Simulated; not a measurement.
LuAl2N3: results and run times by method

The system is a crystal of composition LuAl2N3. A run at the r²SCAN level (6 atoms, 12×12×12 k mesh) finished in 23 s, on 2 threads of an Arm Neoverse V2. Every run below took under a minute.

Cell: 6 atoms, space group I4/mmm, edges of 6.698 Å, angles of 153°, 153° and 38.6°, 10.32 Å³ per atom. Single points with forces, stress and bands on a path, computed with an electronic-structure code. Settings: a 12×12×12 k mesh; no spin polarisation. Each run used 2 threads of an Arm Neoverse V2.

Method  Basis        Gap (eV)  Pressure (GPa)  Largest force (eV/Å)  Wall time
PBE     PAW, 420 eV  0.50      4.6             0.126                 11 s
r²SCAN  PAW, 500 eV  0.91      0.0             0.000                 23 s

No ratio is drawn from the two times, since the runs differ in settings.

The r²SCAN run was launched with:
    dft run input.yaml --threads 2 --pin off --max-ram 3686MiB --backend cpu --events-out ev --progress --plain --runs-dir out

Each time is the wall time of a single run on a host shared with other jobs, which makes it rough. The times of the program are those of a development build of December 2026. Gaps are read on the k mesh, which can miss the band edges. Results belong to these settings; their convergence is not shown here.
